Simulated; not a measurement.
# Timings for AlH3OClF: PBE and PBE0

AlH3OClF has 7 atoms, and is taken here as neutral and with spin multiplicity 1. A geometry optimisation at the PBE0-D4/cc-pVDZ level (79 basis functions) finished in 21 s, on 2 threads of an Intel Xeon Platinum 8259CL (Cascade Lake). Every run below took under a minute.

Neighbour distances at the start include: Al–F 1.70 Å, Al–O 1.72 Å, Cl–H 1.34 Å, Al–H 1.57 Å. No bond of normal length joins AlH2OF and HCl, which come within 2.12 Å. Geometry optimisation, computed with an electronic-structure code. Settings: cc-pVDZ (79 functions). PBE0-D4 took 21 s on 2 threads of an Intel Xeon Platinum 8259CL (Cascade Lake). Result: energy −879.19312 hartree, dipole 1.66 D.

Neighbour distances at the start include: Al–F 1.68 Å, Al–O 1.70 Å, Cl–H 1.34 Å, Al–H 1.57 Å. No bond of normal length joins AlH2OF and HCl, which come within 1.86 Å. Geometry optimisation, run with an electronic-structure code. Settings: def2-SVP (79 functions). PBE-D4 took 53 s on 1 thread of an Intel Xeon Platinum 8175M (Skylake). Result: energy −878.76355 hartree, dipole 2.69 D.

The PBE0-D4/cc-pVDZ run was launched with `dft run input.yaml --threads 2 --pin off --max-ram 3072MiB --backend cpu --events-out ev --progress --plain --runs-dir out`.

Each time is the wall time of a single run on a host shared with other jobs, which makes it rough. The program was a development build of December 2026, and later builds may differ in speed. Unless noted, its times include a search for a lower state from other starts. Results belong to these settings; their convergence is not shown here.
